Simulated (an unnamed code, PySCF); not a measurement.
The cost of calculations on P2H

P2H has 3 atoms, and is taken here with a charge of +1 and with spin multiplicity 1. A run at the CCSDT(Q)/cc-pVTZ level (82 basis functions) took 3.8 s in the unnamed code, on one NVIDIA H100 GPU and 2 threads of an AMD EPYC 7R13 (Zen 3). Every run below took under a minute.

Neighbour distances: P–P 1.99 Å, P–H 1.43 Å. Single points, computed with the unnamed code.

Method    Basis                       Energy (hartree)  Correlation energy (hartree)  Wall time  Hardware                                            Notes
LDA       cc-pVTZ (82 functions)      −680.43149        –                             1.1 s      1 thread, AMD EPYC 7R13 (Zen 3)                     unrestricted
PBE       cc-pVTZ (82 functions)      −682.64638        –                             2.5 s      1 thread, AMD EPYC 7R13 (Zen 3)                     unrestricted
r²SCAN    cc-pVTZ (82 functions)      −682.90002        –                             6.5 s      1 thread, AMD EPYC 7R13 (Zen 3)                     unrestricted
HF        cc-pVTZ (82 functions)      −681.74129        –                             6.5 s      1 thread, AMD EPYC 7R13 (Zen 3)                     unrestricted
B3LYP     cc-pVTZ (82 functions)      −682.99490        –                             2.4 s      1 thread, AMD EPYC 7R13 (Zen 3)                     unrestricted
PBE0      cc-pVTZ (82 functions)      −682.69328        –                             4.0 s      1 thread, AMD EPYC 7R13 (Zen 3)                     unrestricted
ωB97M-V   cc-pVTZ (82 functions)      −682.91759        –                             8.5 s      1 thread, AMD EPYC 7R13 (Zen 3)                     unrestricted
B2PLYP    cc-pVTZ (82 functions)      −682.71516        –                             17 s       1 thread, AMD EPYC 7R13 (Zen 3)                     10 frozen orbitals; unrestricted
RPA@PBE   cc-pVTZ (82 functions)      −682.18716        −0.48446                      4.9 s      1 thread, AMD EPYC 7R13 (Zen 3)                     10 frozen orbitals; unrestricted
CCSD(T)   cc-pVTZ (82 functions)      −682.04588        −0.31192                      1.5 s      1 thread, AMD EPYC 7R13 (Zen 3)                     10 frozen orbitals
CCSD(T)   def2-QZVPP (170 functions)  −682.07320        −0.32915                      11 s       1 thread, Arm Neoverse V2                           10 frozen orbitals
CCSDT(Q)  cc-pVTZ (82 functions)      −682.04978        −0.31581                      3.8 s      1 × NVIDIA H100 + 2 threads, AMD EPYC 7R13 (Zen 3)  10 frozen orbitals
CCSDTQ    6-31G (28 functions)        −681.73389        −0.15532                      12 s       1 thread, AMD EPYC 7R13 (Zen 3)                     10 frozen orbitals
full CI   6-31G (28 functions)        −681.73408        –                             13 s       1 × NVIDIA H100 + 2 threads, AMD EPYC 7R13 (Zen 3)  10 frozen orbitals

No ratio to PBE/cc-pVTZ is drawn for the higher levels, because of different hardware or settings or searches for a lower state. ⟨S²⟩ of the unrestricted determinant reaches 1.01, against 0.00 for a pure spin state. CCSDT(Q)/cc-pVTZ lies 3.90 millihartree below CCSD(T)/cc-pVTZ. The T1 diagnostic reaches 0.071, so coupled cluster is less dependable here than usual.

Another geometry was used too. Neighbour distances: P–P 1.87 Å, P–H 1.42 Å. Single points, run with PySCF 2.14.0 (with in-house routines). Hardware for each run: 1 thread of an Arm Neoverse V1.

Method       Basis                            Energy (hartree)  Correlation energy (hartree)  HOMO–LUMO gap (eV)  Notes
HF           jun-cc-pV(T+d)Z (110 functions)  −681.72843        –                             11.14               density fitting
PBE0-D3(BJ)  def2-TZVP (80 functions)         −682.68867        –                             5.66                density fitting
MP2          jun-cc-pV(T+d)Z (110 functions)  −682.00971        −0.28121                      –                   10 frozen orbitals
CCSD(T)      jun-cc-pV(T+d)Z (110 functions)  −682.05240        −0.32390                      –                   10 frozen orbitals

No ratio to HF/jun-cc-pV(T+d)Z is drawn for PBE0-D3(BJ)/def2-TZVP, MP2/jun-cc-pV(T+d)Z or CCSD(T)/jun-cc-pV(T+d)Z, since the runs differ in settings. MP2/jun-cc-pV(T+d)Z gives 87 % of the correlation energy of CCSD(T)/jun-cc-pV(T+d)Z.

The CCSDT(Q)/cc-pVTZ run was launched with:
    dft run in.yaml --threads 2 --pin off --events-out ev --progress --plain --max-ram 23808MiB --backend cuda --devices 0, --max-vram 18GiB

Times are wall-clock times, each measured once on a shared host, where other jobs can slow it. Other jobs may have used the GPU too. The unnamed code was a development build of December 2026, and later builds may differ in speed. Unless noted, its times include a search for a lower state from other starts. The results hold for the settings shown, and need not be converged.
